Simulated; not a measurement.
# How long does CCSD(T) take for SiH3SeO?

SiH3SeO has 6 atoms, and is taken here with a charge of −1 and with spin multiplicity 1. A run at the CCSD(T)/def2-TZVPPD level (196 basis functions) needed 36 s, on 2 threads of an Arm Neoverse V1. Every run below took under a minute.

Neighbour distances: Si–Se 2.27 Å, Se–O 1.72 Å, Si–H 1.50 Å. Single points, computed with an electronic-structure code. Settings: def2-TZVPPD (196 functions). Each run used 2 threads of an Arm Neoverse V1.

| Method | Energy (hartree) | Correlation energy (hartree) | HOMO–LUMO gap (eV) | Wall time | Notes |
| --- | --- | --- | --- | --- | --- |
| PBE-D4 | −2767.55732 | – | – | 2.6 s |  |
| r²SCAN-D4 | −2768.06347 | – | – | 5.5 s |  |
| B3LYP-D4 | −2768.20753 | – | – | 4.3 s |  |
| PBE0-D4 | −2767.65142 | – | 3.73 | 4.0 s |  |
| ωB97M-V | −2767.94944 | – | – | 15 s |  |
| CCSD(T) | −2766.12720 | −0.71279 | – | 36 s | 15 frozen orbitals |

At the same numerical settings on the same kind of machine, r²SCAN-D4 took about 2.1 times as long as PBE-D4, ωB97M-V about 5.6 times and CCSD(T) about 14 times.

The CCSD(T) run was launched with `dft run in.yaml --threads 2 --pin off --events-out ev --progress --plain --max-ram 4352MiB`.

Each time is the wall time of a single run on a shared host, where other jobs can slow it. The times of the program are those of a development build of December 2026. Unless noted, its times include a search for a lower state from other starts. The results hold for the settings shown, and need not be converged.
